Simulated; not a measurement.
# Co2Ni3Al5: results and run times by method

The system is a crystal of composition Co2Ni3Al5. A run at the r²SCAN level (10 atoms, 14×14×4 k mesh) took 7.8 min, on 4 threads of an Arm Neoverse V1. Every run below took under ten minutes.

Cell: 10 atoms, space group P4/mmm, edges of 2.872, 2.872 and 14.462 Å, angles of 90°, 11.93 Å³ per atom. Single points with forces, stress, bands on a path, DOS, Bader charges and populations, run with an electronic-structure code. Settings: a 14×14×4 k mesh; spin-polarised. Each run used 4 threads of an Arm Neoverse V1.

| Method | Basis | Gap (eV) | Pressure (GPa) | Largest force (eV/Å) | Net moment (μB) | Wall time | Notes |
| --- | --- | --- | --- | --- | --- | --- | --- |
| PBE | PAW, 420 eV | none | 0.0 | 0.003 | 0.62 | 1.7 min | started from an earlier run |
| r²SCAN | PAW, 500 eV | none | −4.2 | 0.188 | 1.75 | 7.8 min | also fields on a grid |

No cost ratio is given, since the runs differ in settings.

The r²SCAN run was launched with `dft run input.yaml --threads 4 --pin off --max-ram 8192MiB --backend cpu --events-out ev --progress --plain --runs-dir out`.

Times are wall-clock times, each measured once on a host shared with other jobs, which makes it rough. The program was a development build of December 2026, and later builds may differ in speed. With spin, its times can include a search for a lower state. Some runs may not have reached the lowest state. The results hold for the settings shown, and need not be converged.
